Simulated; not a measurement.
# W2SeS3 at 5 levels of theory: results, times and hardware

The system is a crystal of composition W2SeS3. A run at the HSE06 level (6 atoms, 9×9×2 k mesh) took 94 s, on 4 threads of an Intel Xeon 6975P-C (Granite Rapids). Every run below took under ten minutes.

Starting cell: 12 atoms, space group P3m1, edges of 3.215, 3.215 and 35.207 Å, angles of 90°, 90° and 120°, 26.27 Å³ per atom. Relaxations of cell and atoms, computed with an electronic-structure code. Settings: no spin polarisation.

| Method | Basis | k mesh | Relaxed volume (Å³/atom) | Gap (eV) | Wall time | Hardware | Notes |
| --- | --- | --- | --- | --- | --- | --- | --- |
| PBE | PAW, 420 eV | 12×12×1 | 28.16 | 0.91 | 9.4 min | 1 thread, Intel Xeon Platinum 8488C (Sapphire Rapids) |  |
| PBEsol | PAW, 420 eV | 9×9×1 | 25.15 | 1.14 | 73 s | 4 threads, Arm Neoverse V1 | also fields on a grid |
| r²SCAN | PAW, 500 eV | 12×12×1 | 26.27 | 1.05 | 4.5 min | 2 threads, Arm Neoverse V2 | also fields on a grid |

No ratio to PBE is drawn for r²SCAN, since the runs differ in hardware and settings.

Another cell: 6 atoms, space group P3m1, edges of 3.119, 3.119 and 11.711 Å, angles of 90°, 90° and 120°, 16.45 Å³ per atom. Single points with forces, stress and bands on a path, computed with an electronic-structure code. Settings: plane waves to 420 eV with PAW; no spin polarisation.

| Method | k mesh | Gap (eV) | Pressure (GPa) | Largest force (eV/Å) | Wall time | Hardware | Notes |
| --- | --- | --- | --- | --- | --- | --- | --- |
| LDA-D3(BJ) | 15×15×4 | 0.52 | 0.0 | 0.001 | 28 s | 4 threads, Arm Neoverse N1 |  |
| HSE06 | 9×9×2 | 1.14 | 9.7 | 0.151 | 94 s | 4 threads, Intel Xeon 6975P-C (Granite Rapids) | also fields on a grid |

No cost ratio is given, since the runs differ in hardware and settings.

The HSE06 run was launched with `dft run input.yaml --threads 4 --pin off --max-ram 6144MiB --backend cpu --events-out ev --progress --plain --runs-dir out`.

Times are wall-clock times, each measured once on a host shared with other jobs, which makes it rough. The program was a development build of December 2026, and later builds may differ in speed. Gaps are read on the k mesh, which can miss the band edges. Results belong to these settings; their convergence is not shown here.
